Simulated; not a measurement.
# What r²SCAN and CCSD(T) cost for C4H3ClO2Se

C4H3ClO2Se (SMILES O=C1C[Se]C(Cl)=CO1) has 11 atoms, and is taken here as neutral and with spin multiplicity 1. A run at the CCSD(T)/def2-SVP level (149 basis functions) finished in 55 s, on 4 threads of an Arm Neoverse V1.

Neighbour distances include: C–Se 1.91 to 1.97 Å, C–Cl 1.74 Å, C–O 1.20 to 1.37 Å, C–C 1.34 to 1.51 Å. Single points, computed with an electronic-structure code. Each run used 4 threads of an Arm Neoverse V1.

| Method | Basis | Energy (hartree) | Correlation energy (hartree) | Wall time | Notes |
| --- | --- | --- | --- | --- | --- |
| MP2 | def2-TZVPP (318 functions) | −3163.92989 | −1.54651 | 14 s | 20 frozen orbitals |
| CCSD(T) | def2-SVP (149 functions) | −3162.89578 | −1.32704 | 55 s | 20 frozen orbitals |

No ratio is drawn from the two times, since the runs differ in settings.

Another geometry was used too. Neighbour distances include: C–Se 1.91 to 1.97 Å, C–Cl 1.71 Å, C–O 1.20 to 1.36 Å, C–C 1.34 to 1.51 Å. Single point, computed with an electronic-structure code. Settings: def2-SVP (149 functions); no search from other starts. r²SCAN-D4 took 2.7 s on 4 threads of an Arm Neoverse V1. Result: energy −3165.54983 hartree.

The CCSD(T)/def2-SVP run was launched with `dft run input.yaml --threads 4 --pin off --max-ram 7830MiB --events-out events.jsonl --progress --plain --runs-dir runs`.

Times are wall-clock times, each measured once on a shared host, where other jobs can slow it. The times of the program are those of a development build of December 2026. Unless noted, its times include a search for a lower state from other starts. Results belong to these settings; their convergence is not shown here.
